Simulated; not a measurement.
The cost of calculations on Cu2O2

Cu2O2 has 4 atoms, and is taken here with a charge of +1 and with spin multiplicity 2. A run at the CCSD(T)/def2-TZVP level (152 basis functions) finished in 68 s, on 4 threads of an Intel Xeon Platinum 8488C (Sapphire Rapids), building on an earlier run.

Neighbour distances: Cu–Cu 2.48 Å, Cu–O 1.82 Å. Single points, computed with an electronic-structure code. Settings: def2-TZVP (152 functions); unrestricted; no search from other starts; started from an earlier run. Each run used 4 threads of an Intel Xeon Platinum 8488C (Sapphire Rapids).

Method        Energy (hartree)  Correlation energy (hartree)  Wall time  Notes
PBE-D4        −3430.56066       –                             7.5 s      also forces
revPBE-D4     −3430.95839       –                             5.5 s
B97M-V        −3430.44917       –                             19 s
r²SCAN-D4     −3431.09188       –                             11 s
HF            −3427.34564       –                             3.8 s
CAM-B3LYP-D4  −3431.30725       –                             5.5 s
PBE0-D4       −3430.50515       –                             5.5 s
r²SCAN0-D4    −3430.93087       –                             8.0 s
RPA@PBE       −3428.90268       −1.91269                      7.0 s      20 frozen orbitals
CCSD(T)       −3428.50025       −1.15461                      68 s       20 frozen orbitals

No ratio to PBE-D4 is drawn for the higher levels, since the runs differ in settings. ⟨S²⟩ of the unrestricted determinant reaches 1.76, against 0.75 for a pure spin state. The T1 diagnostic reaches 0.079, so coupled cluster is less dependable here than usual.

The CCSD(T) run was launched with:
    dft run in.yaml --threads 4 --pin off --events-out ev --progress --plain --max-ram 3916MiB

Each time is the wall time of a single run on a host shared with other jobs, which makes it rough. The program was a development build of December 2026, and later builds may differ in speed. The results hold for the settings shown, and need not be converged.
